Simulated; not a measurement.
C10H14Br2MnO4 at 6 levels of theory: results, times and hardware

C10H14Br2MnO4 has 31 atoms, and is taken here with a charge of +1 and with spin multiplicity 3, which need not be its ground state. A run at the PBE-QIDH/def2-TZVP level (659 basis functions) finished in 59 s, on one NVIDIA H100 GPU and 2 threads of an AMD EPYC 7R13 (Zen 3), building on an earlier run. Every run below took under a minute.

Neighbour distances include: Mn–Br 2.41 Å, Mn–O 1.91 Å, C–O 1.28 Å, C–C 1.41 to 1.51 Å. Single points, computed with an electronic-structure code. Settings: def2-TZVP (659 functions); unrestricted; no search from other starts; density fitting. Hardware for each run: one NVIDIA H100 GPU and 2 threads of an AMD EPYC 7R13 (Zen 3).

Method     Energy (hartree)  Wall time  Notes
PBE-D4     −6988.12219       23 s       started from an earlier run
r²SCAN-D4  −6989.49852       26 s       started from an earlier run
BHLYP-D4   −6989.34759       40 s       started from an earlier run
HSE06-D4   −6988.19853       25 s       started from an earlier run
PBE0-D4    −6988.23175       26 s
PBE-QIDH   −6987.25290       59 s       37 frozen orbitals; started from an earlier run

No ratio to PBE-D4 is drawn for the higher levels, because of different settings or a start from an earlier run. ⟨S²⟩ of the unrestricted determinant reaches 3.42, against 2.00 for a pure spin state.

The PBE-QIDH run was launched with:
    dft run in.yaml --threads 2 --pin off --events-out ev --progress --plain --max-ram 32768MiB --backend cuda --devices 0, --max-vram 18GiB

Each time is the wall time of a single run on a shared host, where other jobs can slow it. Other jobs may have used the GPU too. The times of the program are those of a development build of December 2026. Results belong to these settings; their convergence is not shown here.
